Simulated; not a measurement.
# MgSi2NH6Cl at 2 levels of theory: results, times and hardware

MgSi2NH6Cl has 11 atoms, and is taken here as neutral and with spin multiplicity 1. A run at the r²SCAN-D4/def2-SVP level (116 basis functions) took 3.3 s, on 2 threads of an Intel Xeon Platinum 8375C (Ice Lake).

Neighbour distances include: Mg–Cl 2.28 Å, Si–Si 2.34 Å, Mg–Si 2.54 Å, Si–N 1.72 Å. Single points, computed with an electronic-structure code. Each one ran with 2 threads of an Intel Xeon Platinum 8375C (Ice Lake).
- r²SCAN-D4 (def2-SVP, 116 functions; no search from other starts): 3.3 s; energy −1297.09765 hartree, HOMO–LUMO gap 3.56 eV
- HF (STO-3G, 47 functions): 0.36 s; energy −1280.21872 hartree

No ratio is drawn from the two times, since the runs differ in settings.

The r²SCAN-D4/def2-SVP run was launched with `dft run input.yaml --threads 2 --pin off --max-ram 5220MiB --events-out events.jsonl --progress --plain --runs-dir runs`.

Times are wall-clock times, each measured once on a host shared with other jobs, which makes it rough. The times of the program are those of a development build of December 2026. Unless noted, its times include a search for a lower state from other starts. Results belong to these settings; their convergence is not shown here.
